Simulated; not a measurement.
# Al32C3NH9O48: results and run times by method

The system is a slab of composition Al32C3NH9O48. A run at the HSE06-D3(BJ) level (93 atoms, 1×1×1 k mesh) needed 8.2 s, on one NVIDIA H100 GPU and 4 threads of an AMD EPYC 7R13 (Zen 3).

Cell: 93 atoms, edges of 9.518, 9.518 and 23.672 Å, angles of 90°, 90° and 120°. Single points, run with an electronic-structure code. Settings: a 1×1×1 k mesh; no spin polarisation. Each run used one NVIDIA H100 GPU and 4 threads of an AMD EPYC 7R13 (Zen 3).
- PBE (plane waves to 420 eV with PAW; also forces): 2.2 s; gap 0.46 eV, largest force 6.452 eV/Å
- PBEsol (plane waves to 420 eV with PAW; also forces): 3.3 s; gap 0.49 eV, largest force 6.702 eV/Å
- r²SCAN (plane waves to 500 eV with PAW; also forces): 7.3 s; gap 0.77 eV, largest force 7.257 eV/Å
- HSE06-D3(BJ) (plane waves to 420 eV with PAW): 8.2 s; gap 1.59 eV

No ratio to PBE is drawn for r²SCAN or HSE06-D3(BJ), since the runs differ in settings. From PBE to HSE06-D3(BJ) the gap goes from 0.46 to 1.59 eV. The forces show that the atoms are well away from equilibrium.

Times are wall-clock times, each measured once on a shared host, where other jobs can slow it. Other jobs may have used the GPU too. The times of the program are those of a development build of December 2026. Gaps lie between the cell's highest filled and lowest empty level on the k mesh. The 1×1×1 mesh is coarse, and a denser one would cost more. Results belong to these settings; their convergence is not shown here.
